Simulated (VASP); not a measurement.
# The cost of calculations on SnCl2

The system is a sheet of composition SnCl2. A run at the HSE06 level (3 atoms, 6×6×1 k mesh) took 72 min in VASP, with 1 MPI rank on an AMD EPYC (Zen 5).

Cell: 3 atoms, edges of 4.297, 4.297 and 28.961 Å, angles of 90°, 90° and 120°. Single points with forces, stress and fields on a grid, computed with VASP 6.6.1. Settings: plane waves to 400 eV with PAW (Cl, Sn_d); a 6×6×1 k mesh; no spin polarisation.

| Method | Gap (eV) | Largest force (eV/Å) | Wall time | Hardware |
| --- | --- | --- | --- | --- |
| LDA | 2.18 | 0.372 | 55 s | 1 MPI rank, Intel Xeon |
| PBE | 2.37 | 0.004 | 73 s | 1 MPI rank, Intel Xeon |
| HSE06 | 3.22 | 0.120 | 72 min | 1 MPI rank, AMD EPYC (Zen 5) |

No ratio to PBE is drawn for HSE06, since the runs differ in hardware and settings. The gap is 0.85 eV wider with HSE06 than with PBE. The time of HSE06 includes a first step with PBE, which took 54 s.

Each step of the HSE06 run was launched with `mpirun -np 1 vasp_std > vasp.out`.

Times are wall-clock times, each measured once on a host shared with other jobs, which makes it rough. Gaps are read on the k mesh, which can miss the band edges. The results hold for the settings shown, and need not be converged.
